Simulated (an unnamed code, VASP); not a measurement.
# How long does r²SCAN take for Hf9N12?

The system is a slab of composition Hf9N12. A run at the r²SCAN+rVV10 level (21 atoms, 9×9×1 k mesh) took 11 s in the unnamed code, on one NVIDIA H100 GPU and 4 threads of an AMD EPYC 7R13 (Zen 3).

Cell: 21 atoms, edges of 5.530, 5.530 and 28.177 Å, angles of 90°, 90° and 120°. Single point with forces, run with the unnamed code. Settings: plane waves to 500 eV with PAW (an earlier set); a 9×9×1 k mesh; no spin polarisation. r²SCAN+rVV10 took 11 s on one NVIDIA H100 GPU and 4 threads of an AMD EPYC 7R13 (Zen 3). Result: gap 0.93 eV, largest force 4.837 eV/Å.

The forces show that the atoms are well away from equilibrium.

Another structure of this composition: 21 atoms, edges of 5.532, 5.532 and 28.186 Å, angles of 90°, 90° and 120°. Single point with forces, stress and fields on a grid, computed with VASP 6.6.1. Settings: plane waves to 520 eV with PAW (Hf_pv, N); a 9×9×1 k mesh; no spin polarisation; PBE-D3(BJ) with 1 MPI rank on an Intel Xeon. Result: gap 0.60 eV, largest force 4.975 eV/Å.

The forces show that the atoms are well away from equilibrium.

Times are wall-clock times, each measured once on a shared host, where other jobs can slow it. Other jobs may have used the GPU too. The unnamed code was a development build of December 2026, and later builds may differ in speed. Gaps lie between the cell's highest filled and lowest empty level on the k mesh. Results belong to these settings; their convergence is not shown here.
